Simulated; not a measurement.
Timings for CH2BMg: PBE, CCSD(T) and more

CH2BMg (SMILES B=[CH][Mg]) has 5 atoms, and is taken here as neutral and with spin multiplicity 2. A run at the CCSD(T)/def2-TZVPP level (122 basis functions) needed 48 s, on 4 threads of an Intel Xeon 6975P-C (Granite Rapids).

Neighbour distances: Mg–C 2.21 Å, B–C 1.35 Å, C–H 1.09 Å, B–H 1.18 Å. The geometry need not be a minimum. Single points with forces, computed with an electronic-structure code. Settings: def2-TZVPP (122 functions); unrestricted. Each run used 4 threads of an Intel Xeon 6975P-C (Granite Rapids).

Method     Energy (hartree)  Correlation energy (hartree)  Dipole (D)  Wall time  Notes
PBE-D4     −263.95771        –                             2.14        0.85 s
r²SCAN-D4  −264.10620        –                             2.24        1.3 s
B3LYP-D4   −264.21006        –                             2.23        1.4 s
PBE0-D4    −263.98342        –                             2.19        0.95 s
ωB97M-V    −264.12693        –                             2.48        2.1 s
CCSD(T)    −263.75530        −0.48159                      –           48 s       3 frozen orbitals

No ratio to PBE-D4 is drawn for the higher levels, because of different settings or searches for a lower state.

The CCSD(T) run was launched with:
    dft run in.yaml --threads 4 --pin off --events-out ev --progress --plain --max-ram 5222MiB

Times are wall-clock times, each measured once on a host shared with other jobs, which makes it rough. The times of the program are those of a development build of December 2026. Unless noted, its times include a search for a lower state from other starts. The results hold for the settings shown, and need not be converged.
